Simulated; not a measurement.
# The cost of calculations on ThN

The system is a crystal of composition ThN. A run at the HSE06 level (4 atoms, 6×6×4 k mesh) finished in 1.8 min, on 2 threads of an Arm Neoverse V1. Every run below took under five minutes.

Cell: 4 atoms, space group P4/nmm, edges of 4.162, 4.162 and 5.958 Å, angles of 90°, 25.80 Å³ per atom. Single points with forces, stress, populations and fields on a grid, computed with an electronic-structure code. Settings: no spin polarisation. Each run used 2 threads of an Arm Neoverse V1.

| Method | Basis | k mesh | Gap (eV) | Pressure (GPa) | Largest force (eV/Å) | Wall time | Notes |
| --- | --- | --- | --- | --- | --- | --- | --- |
| PBE | PAW, 420 eV | 8×8×6 | none | 0.0 | 0.000 | 41 s | also bands on a path, DOS and Bader charges |
| r²SCAN | PAW, 500 eV | 8×8×6 | none | 0.0 | 0.094 | 16 s |  |
| HSE06 | PAW, 420 eV | 6×6×4 | none | −1.4 | 0.412 | 1.8 min |  |

No ratio to PBE is drawn for r²SCAN or HSE06, since the runs differ in settings.

The HSE06 run was launched with `dft run input.yaml --threads 2 --pin off --max-ram 3072MiB --backend cpu --events-out ev --progress --plain --runs-dir out`.

Times are wall-clock times, each measured once on a host shared with other jobs, which makes it rough. The times of the program are those of a development build of December 2026. Results belong to these settings; their convergence is not shown here.
